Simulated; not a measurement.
# How long does r²SCAN take for RbS?

The system is a crystal of composition RbS. A relaxation of cell and atoms at the r²SCAN level (4 atoms, 9×9×6 k mesh) took 1.8 min, on 1 thread of an Intel Xeon Platinum 8559C (Emerald Rapids).

Starting cell: 4 atoms, space group P6_3/mmc, edges of 4.750, 4.750 and 7.755 Å, angles of 90°, 90° and 120°, 37.88 Å³ per atom. Relaxation of cell and atoms, computed with an electronic-structure code. Further output: populations. Settings: plane waves to 500 eV with PAW; a 9×9×6 k mesh; no spin polarisation. r²SCAN took 1.8 min on 1 thread of an Intel Xeon Platinum 8559C (Emerald Rapids). Result: relaxed volume 31.83 Å³/atom, no gap.

Starting cell: 2 atoms, space group Fm-3m, edges of 4.900 Å, angles of 60°, 41.60 Å³ per atom. Relaxation of cell and atoms, run with an electronic-structure code. Settings: plane waves to 420 eV with PAW; a 14×14×14 k mesh; no spin polarisation. PBE-D3(BJ) took 39 s on 1 thread of an Intel Xeon at 2.7 GHz. Result: relaxed volume 36.76 Å³/atom, no gap.

The r²SCAN run was launched with `dft run input.yaml --threads 1 --pin off --max-ram 2560MiB --backend cpu --events-out ev --progress --plain --runs-dir out`.

Each time is the wall time of a single run on a shared host, where other jobs can slow it. The program was a development build of December 2026, and later builds may differ in speed. The results hold for the settings shown, and need not be converged.
